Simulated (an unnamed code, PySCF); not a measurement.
# C6H11P at 3 levels of theory: results, times and hardware

C6H11P (SMILES C=CP1CCC1C) has 18 atoms, and is taken here as neutral and with spin multiplicity 1.

Neighbour distances: C–P 1.83 to 1.90 Å, C–C 1.32 to 1.54 Å, C–H 1.08 to 1.10 Å. Single points, computed with the unnamed code. Each one ran with 4 threads of an Arm Neoverse V1.

| Method | Basis | Energy (hartree) | Wall time | Notes |
| --- | --- | --- | --- | --- |
| r²SCAN-D4 | def2-SVP (157 functions) | −576.11353 | 2.3 s | no search from other starts |
| HF | STO-3G (50 functions) | −567.72733 | 0.24 s |  |

No cost ratio is given, since the runs differ in settings.

Another geometry was used too. Neighbour distances: C–P 1.83 to 1.90 Å, C–C 1.32 to 1.53 Å, C–H 1.08 to 1.10 Å. TDDFT calculation with polarisability, computed with PySCF 2.14.0 (with in-house routines). Settings: def2-SVPD (232 functions); density fitting; PBE0 (6 singlets and 2 triplets). Result: lowest singlet excitation 4.77 eV, HOMO–LUMO gap 5.81 eV.

The r²SCAN-D4/def2-SVP run was launched with `dft run input.yaml --threads 4 --pin off --max-ram 7830MiB --events-out events.jsonl --progress --plain --runs-dir runs`.

Times are wall-clock times, each measured once on a shared host, where other jobs can slow it. The times of the unnamed code are those of a development build of December 2026. Unless noted, its times include a search for a lower state from other starts. The results hold for the settings shown, and need not be converged.
